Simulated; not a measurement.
# The cost of calculations on CH7InMgSi

CH7InMgSi has 11 atoms, and is taken here as neutral and with spin multiplicity 1. A run at the CCSD(T)/def2-SVP level (111 basis functions) needed 17 s, on 2 threads of an Arm Neoverse V1. Every run below took under a minute.

Neighbour distances include: In–Si 2.98 Å, Mg–In 3.15 Å, Mg–Si 2.79 Å, Si–C 1.91 Å. Single points, run with an electronic-structure code. Settings: core potential. Each run used 2 threads of an Arm Neoverse V1.

| Method | Basis | Energy (hartree) | Correlation energy (hartree) | HOMO–LUMO gap (eV) | Dipole (D) | Wall time | Notes |
| --- | --- | --- | --- | --- | --- | --- | --- |
| PBE0 | def2-TZVPD (234 functions) | −721.75411 | – | 3.81 | 2.87 | 12 s | also forces |
| MP2 | def2-TZVPP (253 functions) | −720.51161 | −0.81008 | – | – | 8.1 s | 11 frozen orbitals |
| CCSD(T) | def2-SVP (111 functions) | −719.93494 | −0.45950 | – | – | 17 s | 11 frozen orbitals |

No ratio to PBE0/def2-TZVPD is drawn for MP2/def2-TZVPP or CCSD(T)/def2-SVP, since the runs differ in settings.

The CCSD(T)/def2-SVP run was launched with `dft run input.yaml --threads 2 --pin off --max-ram 4350MiB --events-out events.jsonl --progress --plain --runs-dir runs`.

Times are wall-clock times, each measured once on a host shared with other jobs, which makes it rough. The times of the program are those of a development build of December 2026. Unless noted, its times include a search for a lower state from other starts. The results hold for the settings shown, and need not be converged.
